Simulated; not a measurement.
Timings for CH5Si2: PBE, CCSD(T) and more

CH5Si2 has 8 atoms, and is taken here with a charge of −1 and with spin multiplicity 1. A run at the CCSD(T)/def2-TZVPPD level (218 basis functions) finished in 60 s, on 2 threads of an Arm Neoverse V2. Every run below took under five minutes.

Neighbour distances: Si–C 1.69 to 1.73 Å, Si–H 1.50 to 1.55 Å, H–H 0.75 Å. No bond of normal length joins CH3Si2 and H2, which come within 3.02 Å. Single points, run with an electronic-structure code. Settings: def2-TZVPPD (218 functions). Each run used 2 threads of an Arm Neoverse V2.

Method     Energy (hartree)  Correlation energy (hartree)  HOMO–LUMO gap (eV)  Wall time  Notes
PBE-D4     −619.67501        –                             –                   2.5 s
r²SCAN-D4  −619.94314        –                             –                   4.4 s
B3LYP-D4   −620.08623        –                             –                   3.3 s
PBE0-D4    −619.72446        –                             3.91                3.7 s
ωB97M-V    −619.94388        –                             –                   11 s
CCSD(T)    −619.03785        −0.51197                      –                   60 s       11 frozen orbitals

At the same numerical settings on the same kind of machine, r²SCAN-D4 took about 1.8 times as long as PBE-D4, ωB97M-V about 4.5 times and CCSD(T) about 24 times.

The CCSD(T) run was launched with:
    dft run in.yaml --threads 2 --pin off --events-out ev --progress --plain --max-ram 4352MiB

Times are wall-clock times, each measured once on a host shared with other jobs, which makes it rough. The program was a development build of December 2026, and later builds may differ in speed. Unless noted, its times include a search for a lower state from other starts. The results hold for the settings shown, and need not be converged.
